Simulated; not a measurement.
# What HF and r²SCAN cost for C6H5NO

C6H5NO (SMILES C#CCc1ncco1) has 13 atoms, and is taken here as neutral and with spin multiplicity 1. A run at the r²SCAN-D4/def2-SVP level (137 basis functions) took 1.5 s, on 4 threads of an Arm Neoverse V1. Every run below took under ten seconds.

Neighbour distances: C–O 1.35 Å, C–N 1.29 to 1.37 Å, C–C 1.20 to 1.49 Å, C–H 1.05 to 1.09 Å. Single points, run with an electronic-structure code. Each one ran with 4 threads of an Arm Neoverse V1.
- r²SCAN-D4 (def2-SVP, 137 functions; no search from other starts): 1.5 s; energy −361.05650 hartree
- HF (STO-3G, 45 functions): 0.18 s; energy −354.81342 hartree

No ratio is drawn from the two times, since the runs differ in settings.

The r²SCAN-D4/def2-SVP run was launched with `dft run input.yaml --threads 4 --pin off --max-ram 7830MiB --events-out events.jsonl --progress --plain --runs-dir runs`.

Each time is the wall time of a single run on a shared host, where other jobs can slow it. The program was a development build of December 2026, and later builds may differ in speed. Unless noted, its times include a search for a lower state from other starts. Results belong to these settings; their convergence is not shown here.
